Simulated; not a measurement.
The cost of calculations on C2H8BFN2O

C2H8BFN2O (SMILES COB(N)NCF) has 15 atoms, and is taken here as neutral and with spin multiplicity 1. A geometry optimisation at the B3LYP/def2-SVP level (138 basis functions) finished in 99 s, on 2 threads of an Intel Xeon Platinum 8488C (Sapphire Rapids).

Neighbour distances at the start include: C–F 1.37 Å, C–O 1.43 Å, B–O 1.45 Å, C–N 1.47 Å. Geometry optimisations, run with an electronic-structure code. Settings: def2-SVP (138 functions).

Method  Energy (hartree)  Dipole (D)  Wall time  Hardware
PBE-D4  −389.83071        1.42        46 s       2 threads, Intel Xeon Platinum 8559C (Emerald Rapids)
B3LYP   −390.28353        1.66        99 s       2 threads, Intel Xeon Platinum 8488C (Sapphire Rapids)

No cost ratio is given, since the runs differ in hardware.

The B3LYP run was launched with:
    dft run input.yaml --threads 2 --pin off --max-ram 3072MiB --backend cpu --events-out ev --progress --plain --runs-dir out

Times are wall-clock times, each measured once on a shared host, where other jobs can slow it. The times of the program are those of a development build of December 2026. Unless noted, its times include a search for a lower state from other starts. The results hold for the settings shown, and need not be converged.
